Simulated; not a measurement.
How long does CCSD(T) take for C2H5AlSi?

C2H5AlSi has 9 atoms, and is taken here as neutral and with spin multiplicity 1. A run at the CCSD(T)/def2-TZVPP level (216 basis functions) finished in 54 s, on 2 threads of an Intel Xeon Platinum 8175M (Skylake). Every run below took under a minute.

Neighbour distances include: Al–Si 2.81 Å, Si–C 1.69 Å, Al–C 1.78 Å, Al–H 1.57 Å. No bond of normal length joins CH4 and CHAlSi, which come within 2.75 Å. Single points, run with an electronic-structure code. Settings: def2-TZVPP (216 functions). Each one ran with 2 threads of an Intel Xeon Platinum 8175M (Skylake).

Method     Energy (hartree)  Correlation energy (hartree)  HOMO–LUMO gap (eV)  Wall time  Notes
PBE-D4     −610.67906        –                             –                   2.8 s
r²SCAN-D4  −610.96284        –                             –                   4.5 s
B3LYP-D4   −611.12884        –                             –                   3.7 s
PBE0-D4    −610.73189        –                             4.94                4.0 s
ωB97M-V    −610.98855        –                             –                   12 s
CCSD(T)    −610.01088        −0.59573                      –                   54 s       12 frozen orbitals

With matching settings and hardware, r²SCAN-D4 took about 1.6 times as long as PBE-D4, ωB97M-V about 4.2 times and CCSD(T) about 19 times.

The CCSD(T) run was launched with:
    dft run in.yaml --threads 2 --pin off --events-out ev --progress --plain --max-ram 4352MiB

Times are wall-clock times, each measured once on a host shared with other jobs, which makes it rough. The program was a development build of December 2026, and later builds may differ in speed. Unless noted, its times include a search for a lower state from other starts. Results belong to these settings; their convergence is not shown here.
